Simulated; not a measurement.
CH9BN2 at 2 levels of theory: results, times and hardware

CH9BN2 has 13 atoms, and is taken here as neutral and with spin multiplicity 1. A geometry optimisation at the PBE0/def2-SVP level (101 basis functions) took 72 s, on 2 threads of an Intel Xeon Platinum 8259CL (Cascade Lake).

Neighbour distances at the start include: B–N 1.41 to 1.48 Å, B–C 1.59 Å, N–H 1.01 Å, C–H 1.10 Å. No bond of normal length joins CH7BN2 and H2, which come within 2.27 Å. Geometry optimisation, computed with an electronic-structure code. Settings: def2-SVP (101 functions). PBE0 took 72 s on 2 threads of an Intel Xeon Platinum 8259CL (Cascade Lake). Result: energy −177.59526 hartree, dipole 1.28 D.

Neighbour distances at the start include: B–N 1.42 to 1.49 Å, B–C 1.59 Å, N–H 1.01 Å, C–H 1.10 Å. No bond of normal length joins CH7BN2 and H2, which come within 2.27 Å. Geometry optimisation, computed with an electronic-structure code. Settings: 6-31G* (78 functions). B3LYP took 37 s on 1 thread of an Intel Xeon 6975P-C (Granite Rapids). Result: energy −177.94198 hartree, dipole 1.25 D.

The PBE0/def2-SVP run was launched with:
    dft run input.yaml --threads 2 --pin off --max-ram 3072MiB --backend cpu --events-out ev --progress --plain --runs-dir out

Times are wall-clock times, each measured once on a host shared with other jobs, which makes it rough. The program was a development build of December 2026, and later builds may differ in speed. Unless noted, its times include a search for a lower state from other starts. The results hold for the settings shown, and need not be converged.
